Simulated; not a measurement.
# K3I2 at 8 levels of theory: results, times and hardware

K3I2 has 5 atoms, and is taken here as neutral and with spin multiplicity 2. A run at the CCSD(T)/def2-SVP level (124 basis functions) finished in 87 s, on 4 threads of an Arm Neoverse V2, building on an earlier run. Every run below took under five minutes.

Neighbour distances: K–I 3.29 to 3.31 Å, K–K 4.38 to 5.05 Å. Single points, run with an electronic-structure code. Settings: unrestricted; no search from other starts; core potential; started from an earlier run. Each run used 4 threads of an Arm Neoverse V2.

| Method | Basis | Energy (hartree) | Correlation energy (hartree) | Dipole (D) | Wall time | Notes |
| --- | --- | --- | --- | --- | --- | --- |
| LDA | def2-TZVP (199 functions) | −2389.36749 | – | – | 3.1 s |  |
| PBE-D4 | def2-TZVP (199 functions) | −2394.72864 | – | 3.48 | 7.0 s | also forces |
| B97M-V | def2-TZVP (199 functions) | −2394.91619 | – | – | 35 s |  |
| r²SCAN-D4 | def2-TZVP (199 functions) | −2395.53727 | – | – | 20 s |  |
| PBE0-D4 | def2-TZVP (199 functions) | −2394.93156 | – | – | 14 s |  |
| PBE-QIDH | def2-TZVP (199 functions) | −2394.33264 | – | – | 18 s | 23 frozen orbitals |
| MP2 | def2-TZVP (199 functions) | −2392.51998 | −1.48266 | – | 8.5 s | 23 frozen orbitals |
| CCSD(T) | def2-SVP (124 functions) | −2391.21570 | −0.41974 | – | 87 s | 23 frozen orbitals |

No ratio to PBE-D4/def2-TZVP is drawn for the higher levels, since the runs differ in settings.

The CCSD(T)/def2-SVP run was launched with `dft run in.yaml --threads 4 --pin off --events-out ev --progress --plain --max-ram 4787MiB`.

Times are wall-clock times, each measured once on a shared host, where other jobs can slow it. The program was a development build of December 2026, and later builds may differ in speed. Results belong to these settings; their convergence is not shown here.
